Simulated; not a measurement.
# C2H4O3Zr: results and run times by method

C2H4O3Zr has 10 atoms, and is taken here as neutral and with spin multiplicity 1. A run at the CCSD(T)/def2-SVP level (121 basis functions) needed 41 s, on 2 threads of an Arm Neoverse V2. Every run below took under a minute.

Neighbour distances include: Zr–O 1.90 to 1.98 Å, C–O 1.27 Å, C–C 1.21 Å, Zr–H 1.85 Å. Single points, run with an electronic-structure code. Settings: core potential. Each run used 2 threads of an Arm Neoverse V2.

| Method | Basis | Energy (hartree) | Correlation energy (hartree) | Wall time | Notes |
| --- | --- | --- | --- | --- | --- |
| MP2 | def2-TZVPP (267 functions) | −350.79618 | −1.36444 | 8.4 s | 5 frozen orbitals |
| CCSD(T) | def2-SVP (121 functions) | −350.16321 | −1.11185 | 41 s | 5 frozen orbitals |

No cost ratio is given, since the runs differ in settings.

The CCSD(T)/def2-SVP run was launched with `dft run input.yaml --threads 2 --pin off --max-ram 5220MiB --events-out events.jsonl --progress --plain --runs-dir runs`.

Each time is the wall time of a single run on a host shared with other jobs, which makes it rough. The program was a development build of December 2026, and later builds may differ in speed. Unless noted, its times include a search for a lower state from other starts. Results belong to these settings; their convergence is not shown here.
